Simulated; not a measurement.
The cost of calculations on CO2Zn

CO2Zn has 4 atoms, and is taken here as neutral and with spin multiplicity 1. A run at the r²SCAN-D4/def2-SVP level (73 basis functions) finished in 2.1 s, on 1 thread of an Arm Neoverse V1. Every run below took under ten seconds.

Neighbour distances: Zn–O 1.62 Å, Zn–C 2.23 Å, C–O 1.12 Å. Single points, computed with an electronic-structure code. Each run used 1 thread of an Arm Neoverse V1.

Method     Basis                    Energy (hartree)  HOMO–LUMO gap (eV)  Wall time  Notes
r²SCAN-D4  def2-SVP (73 functions)  −1967.29964       1.47                2.1 s      no search from other starts
HF         STO-3G (33 functions)    −1942.33565       –                   1.2 s

No cost ratio is given, since the runs differ in settings.

The r²SCAN-D4/def2-SVP run was launched with:
    dft run input.yaml --threads 1 --pin off --max-ram 2610MiB --events-out events.jsonl --progress --plain --runs-dir runs

Each time is the wall time of a single run on a host shared with other jobs, which makes it rough. The program was a development build of December 2026, and later builds may differ in speed. Unless noted, its times include a search for a lower state from other starts. The results hold for the settings shown, and need not be converged.
